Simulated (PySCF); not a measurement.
# The cost of calculations on C2H9NZn

C2H9NZn has 13 atoms, and is taken here as neutral and with spin multiplicity 1. A run at the CCSD(T)/def2-SVP level (118 basis functions) took 2.5 min in PySCF, on 2 threads of an Arm Neoverse V2. Every run below took under five minutes.

Neighbour distances: Zn–N 2.36 Å, Zn–C 1.97 Å, N–H 1.01 Å, C–H 1.09 to 1.10 Å. Single points, run with PySCF 2.14.0. Settings: density fitting. Each run used 2 threads of an Arm Neoverse V2.

| Method | Basis | Energy (hartree) | Correlation energy (hartree) | HOMO–LUMO gap (eV) | Dipole (D) | Wall time | Notes |
| --- | --- | --- | --- | --- | --- | --- | --- |
| PBE-D4 | def2-TZVPP (283 functions) | −1915.38488 | – | 4.55 | 3.93 | 35 s |  |
| SVWN5 | def2-TZVPP (283 functions) | −1911.71140 | – | 4.64 | 3.98 | 27 s |  |
| r²SCAN-D4 | def2-TZVPP (283 functions) | −1915.74010 | – | 5.45 | 4.01 | 82 s |  |
| B3LYP-D4 | def2-TZVPP (283 functions) | −1915.91187 | – | 5.91 | 3.96 | 35 s |  |
| PBE0-D4 | def2-TZVPP (283 functions) | −1915.42359 | – | 6.47 | 3.98 | 32 s |  |
| ωB97M-V | def2-TZVPP (283 functions) | −1915.65301 | – | 9.98 | 4.00 | 2.2 min |  |
| PBE-QIDH | def2-TZVPP (283 functions) | −1915.15579 | – | – | – | 35 s | 12 frozen orbitals |
| MP2 | def2-TZVPP (283 functions) | −1914.39677 | −1.12483 | – | – | 8.4 s | 12 frozen orbitals |
| CCSD(T) | def2-SVP (118 functions) | −1913.72685 | −0.85191 | – | – | 2.5 min | 12 frozen orbitals |

With matching settings and hardware, ωB97M-V/def2-TZVPP took about 3.8 times as long as PBE-D4/def2-TZVPP, PBE-QIDH/def2-TZVPP about as long and MP2/def2-TZVPP about 0.24 times. A ratio under one can come from fewer iterations or a quieter host. No ratio to PBE-D4/def2-TZVPP is drawn for CCSD(T)/def2-SVP, since the runs differ in settings.

The CCSD(T)/def2-SVP run was launched with `python input.py`.

Times are wall-clock times, each measured once on a host shared with other jobs, which makes it rough. Results belong to these settings; their convergence is not shown here.
